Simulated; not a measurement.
# Si2HF2 at 5 levels of theory: results, times and hardware

Si2HF2 has 5 atoms, and is taken here with a charge of −1 and with spin multiplicity 1. A run at the B3LYP-D4/def2-TZVPPD level (193 basis functions) finished in 6.0 s, on 2 threads of an Arm Neoverse V2. Every run below took under ten seconds.

Neighbour distances: Si–F 1.64 to 2.07 Å, Si–H 1.54 Å. Single points, computed with an electronic-structure code. Settings: def2-TZVPPD (193 functions). Hardware for each run: 2 threads of an Arm Neoverse V2.

| Method | Energy (hartree) | HOMO–LUMO gap (eV) | Wall time |
| --- | --- | --- | --- |
| PBE-D4 | −778.92212 | – | 4.0 s |
| r²SCAN-D4 | −779.25387 | – | 9.0 s |
| B3LYP-D4 | −779.44448 | – | 6.0 s |
| PBE0-D4 | −778.95071 | 1.01 | 2.9 s |
| ωB97M-V | −779.29032 | – | 9.0 s |

On like hardware and at like settings, r²SCAN-D4 took about 2.3 times as long as PBE-D4, and ωB97M-V about 2.3 times. The highest filled level lies above zero in at least one run, where the extra charge is then held only by the finite basis.

The B3LYP-D4 run was launched with `dft run in.yaml --threads 2 --pin off --events-out ev --progress --plain --max-ram 4352MiB`.

Each time is the wall time of a single run on a host shared with other jobs, which makes it rough. The program was a development build of December 2026, and later builds may differ in speed. Unless noted, its times include a search for a lower state from other starts. The results hold for the settings shown, and need not be converged.
